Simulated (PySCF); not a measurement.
# C4H9BOS2 at 2 levels of theory: results, times and hardware

C4H9BOS2 has 17 atoms, and is taken here as neutral and with spin multiplicity 1. An NMR calculation at the PBE0/pcSseg-1 level (195 basis functions) needed 1.8 min in PySCF, on 1 thread of an Intel Xeon at 2.5 GHz.

Neighbour distances include: C–S 1.69 Å, B–S 2.02 to 2.04 Å, C–O 1.31 to 1.42 Å, B–C 1.59 Å. NMR calculations, computed with PySCF 2.14.0 (with in-house routines). Settings: pcSseg-1 (195 functions); density fitting. Hardware for each run: 1 thread of an Intel Xeon at 2.5 GHz.

| Method | Mean C shielding (ppm) | Mean H shielding (ppm) | HOMO–LUMO gap (eV) | Wall time | Notes |
| --- | --- | --- | --- | --- | --- |
| KT2 | 110.6 | 29.52 | 3.85 | 1.9 min |  |
| PBE0 | 105.8 | 29.63 | 5.66 | 1.8 min | also field gradients and fields on a grid |

No cost ratio is given, since the runs differ in settings.

Each time is the wall time of a single run on a shared host, where other jobs can slow it. Results belong to these settings; their convergence is not shown here.
